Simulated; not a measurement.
CH5BOSSi: results and run times by method

CH5BOSSi has 10 atoms, and is taken here as neutral and with spin multiplicity 1. A run at the CCSD(T)/def2-TZVPP level (247 basis functions) needed 2.2 min, on 4 threads of an Arm Neoverse V1. Every run below took under five minutes.

Neighbour distances include: Si–S 2.24 Å, Si–O 1.63 Å, C–S 1.85 Å, B–S 2.00 Å. Single points, run with an electronic-structure code. Each one ran with 4 threads of an Arm Neoverse V1.

Method     Basis                       Energy (hartree)  Correlation energy (hartree)  HOMO–LUMO gap (eV)  Dipole (D)  Wall time  Notes
PBE-D4     def2-TZVPP (247 functions)  −828.50803        –                             3.93                2.28        3.0 s      also forces
r²SCAN-D4  def2-TZVPP (247 functions)  −828.86479        –                             4.33                2.34        6.0 s      also forces
PBE0-D4    def2-TZVPP (247 functions)  −828.57578        –                             5.84                –           3.6 s
ωB97M-V    def2-TZVPP (247 functions)  −828.89223        –                             9.71                2.38        13 s       also forces
ωB97X-V    def2-TZVPP (247 functions)  −828.83839        –                             10.03               –           9.0 s
B2PLYP     def2-TZVPP (247 functions)  −828.62858        –                             –                   –           6.5 s      13 frozen orbitals
MP2        def2-QZVPP (461 functions)  −827.79381        −0.88084                      –                   –           31 s       13 frozen orbitals
CCSD(T)    def2-TZVPP (247 functions)  −827.78351        −0.89705                      –                   –           2.2 min    13 frozen orbitals

With matching settings and hardware, r²SCAN-D4/def2-TZVPP took about 2.0 times as long as PBE-D4/def2-TZVPP, and ωB97M-V/def2-TZVPP about 4.4 times. No ratio to PBE-D4/def2-TZVPP is drawn for the other higher levels, since the runs differ in settings.

The CCSD(T)/def2-TZVPP run was launched with:
    dft run in.yaml --threads 4 --pin off --events-out ev --progress --plain --max-ram 10444MiB

Times are wall-clock times, each measured once on a shared host, where other jobs can slow it. The times of the program are those of a development build of December 2026. Unless noted, its times include a search for a lower state from other starts. The results hold for the settings shown, and need not be converged.
